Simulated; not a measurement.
# CHOSe at 6 levels of theory: results, times and hardware

CHOSe has 4 atoms, and is taken here with a charge of −1 and with spin multiplicity 1. A run at the CCSD(T)/def2-TZVPPD level (151 basis functions) finished in 30 s, on 2 threads of an Arm Neoverse V2. Every run below took under a minute.

Neighbour distances: C–O 1.14 Å, Se–H 1.47 Å. No bond of normal length joins CO and HSe, which come within 3.07 Å. Single points, computed with an electronic-structure code. Settings: def2-TZVPPD (151 functions). Hardware for each run: 2 threads of an Arm Neoverse V2.

| Method | Energy (hartree) | Correlation energy (hartree) | HOMO–LUMO gap (eV) | Wall time | Notes |
| --- | --- | --- | --- | --- | --- |
| PBE-D4 | −2515.08214 | – | – | 1.4 s |  |
| r²SCAN-D4 | −2515.49346 | – | – | 2.9 s |  |
| B3LYP-D4 | −2515.61245 | – | – | 2.2 s |  |
| PBE0-D4 | −2515.15214 | – | 4.31 | 2.0 s |  |
| ωB97M-V | −2515.40286 | – | – | 5.5 s |  |
| CCSD(T) | −2513.92600 | −0.68830 | – | 30 s | 11 frozen orbitals |

At the same numerical settings on the same kind of machine, r²SCAN-D4 took about 2.1 times as long as PBE-D4, ωB97M-V about 3.9 times and CCSD(T) about 21 times.

The CCSD(T) run was launched with `dft run in.yaml --threads 2 --pin off --events-out ev --progress --plain --max-ram 4352MiB`.

Times are wall-clock times, each measured once on a host shared with other jobs, which makes it rough. The times of the program are those of a development build of December 2026. Unless noted, its times include a search for a lower state from other starts. The results hold for the settings shown, and need not be converged.
